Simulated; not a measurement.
# Timings for C3H8GeSi: HF and r²SCAN

C3H8GeSi (SMILES C#C[SiH2][CH2][GeH3]) has 13 atoms, and is taken here as neutral and with spin multiplicity 1. A run at the r²SCAN-D4/def2-SVP level (132 basis functions) took 1.5 s, on 4 threads of an Arm Neoverse V1.

Neighbour distances include: Ge–C 1.96 Å, Si–C 1.85 to 1.90 Å, C–C 1.20 Å, Ge–H 1.49 to 1.50 Å. Single points, computed with an electronic-structure code. Each run used 4 threads of an Arm Neoverse V1.
- r²SCAN-D4 (def2-SVP, 132 functions; no search from other starts): 1.5 s; energy −2485.01101 hartree
- HF (STO-3G, 50 functions): 0.20 s; energy −2454.19588 hartree

No ratio is drawn from the two times, since the runs differ in settings.

The r²SCAN-D4/def2-SVP run was launched with `dft run input.yaml --threads 4 --pin off --max-ram 7830MiB --events-out events.jsonl --progress --plain --runs-dir runs`.

Each time is the wall time of a single run on a shared host, where other jobs can slow it. The program was a development build of December 2026, and later builds may differ in speed. Unless noted, its times include a search for a lower state from other starts. The results hold for the settings shown, and need not be converged.
